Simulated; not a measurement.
# Timings for AlBSiH4O: PBE, CCSD(T) and more

AlBSiH4O has 8 atoms, and is taken here as neutral and with spin multiplicity 1. A run at the CCSD(T)/def2-TZVPP level (202 basis functions) took 52 s, on 2 threads of an Arm Neoverse V2.

Neighbour distances include: Al–Si 2.49 Å, Si–O 1.68 Å, Al–O 1.72 Å, B–Si 2.08 Å. Single points, run with an electronic-structure code. Settings: def2-TZVPP (202 functions). Each run used 2 threads of an Arm Neoverse V2.
- PBE-D4: 2.3 s; energy −634.09163 hartree
- r²SCAN-D4: 5.5 s; energy −634.38877 hartree
- B3LYP-D4: 2.8 s; energy −634.55657 hartree
- PBE0-D4: 2.9 s; energy −634.14449 hartree, HOMO–LUMO gap 4.16 eV
- ωB97M-V: 12 s; energy −634.41831 hartree
- CCSD(T) (12 frozen orbitals): 52 s; energy −633.41094 hartree, correlation energy −0.60017 hartree

At the same numerical settings on the same kind of machine, r²SCAN-D4 took about 2.4 times as long as PBE-D4, ωB97M-V about 5.0 times and CCSD(T) about 23 times.

The CCSD(T) run was launched with `dft run in.yaml --threads 2 --pin off --events-out ev --progress --plain --max-ram 4352MiB`.

Times are wall-clock times, each measured once on a shared host, where other jobs can slow it. The times of the program are those of a development build of December 2026. Unless noted, its times include a search for a lower state from other starts. Results belong to these settings; their convergence is not shown here.
